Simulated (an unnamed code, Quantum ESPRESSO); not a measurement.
# What r²SCAN cost for CaPd3

The system is a crystal of composition CaPd3. A relaxation of cell and atoms at the r²SCAN level (4 atoms, 10×10×10 k mesh) finished in 44 s in the unnamed code, on 1 thread of an AMD EPYC 9R45 (Zen 5).

Starting cell: 4 atoms, space group Pm-3m, edges of 4.002 Å, angles of 90°, 16.02 Å³ per atom. Relaxation of cell and atoms, computed with the unnamed code. Settings: plane waves to 500 eV with PAW; a 10×10×10 k mesh; no spin polarisation. r²SCAN took 44 s on 1 thread of an AMD EPYC 9R45 (Zen 5). Result: relaxed volume 17.07 Å³/atom, no gap.

Another cell: 4 atoms, space group Pm-3m, edges of 4.077 Å, angles of 90°, 16.95 Å³ per atom. Single point with stress, run with Quantum ESPRESSO 7.5. Settings: plane waves to 816 eV with SSSP 1.3 efficiency PBE; a 7×7×7 k mesh; no spin polarisation. Result: no gap, pressure 3.9 GPa.

The r²SCAN run was launched with `dft run input.yaml --threads 1 --pin off --max-ram 2560MiB --backend cpu --events-out ev --progress --plain --runs-dir out`.

Each time is the wall time of a single run on a shared host, where other jobs can slow it. The times of the unnamed code are those of a development build of December 2026. Results belong to these settings; their convergence is not shown here.
